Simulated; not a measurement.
# Timings for C5H6BNO: HF and r²SCAN

C5H6BNO (SMILES NC1=C(C=O)C=CB1) has 14 atoms, and is taken here as neutral and with spin multiplicity 1. A run at the r²SCAN-D4/def2-SVP level (142 basis functions) took 4.8 s, on 2 threads of an Intel Xeon at 2.7 GHz. Every run below took under ten seconds.

Neighbour distances include: C–O 1.22 Å, C–N 1.34 Å, C–C 1.36 to 1.47 Å, B–C 1.52 to 1.62 Å. Single points, run with an electronic-structure code. Hardware for each run: 2 threads of an Intel Xeon at 2.7 GHz.

| Method | Basis | Energy (hartree) | HOMO–LUMO gap (eV) | Wall time | Notes |
| --- | --- | --- | --- | --- | --- |
| r²SCAN-D4 | def2-SVP (142 functions) | −348.46145 | 1.40 | 4.8 s | no search from other starts |
| HF | STO-3G (46 functions) | −342.36352 | – | 0.51 s |  |

No cost ratio is given, since the runs differ in settings.

The r²SCAN-D4/def2-SVP run was launched with `dft run input.yaml --threads 2 --pin off --max-ram 5220MiB --events-out events.jsonl --progress --plain --runs-dir runs`.

Each time is the wall time of a single run on a shared host, where other jobs can slow it. The times of the program are those of a development build of December 2026. Unless noted, its times include a search for a lower state from other starts. The results hold for the settings shown, and need not be converged.
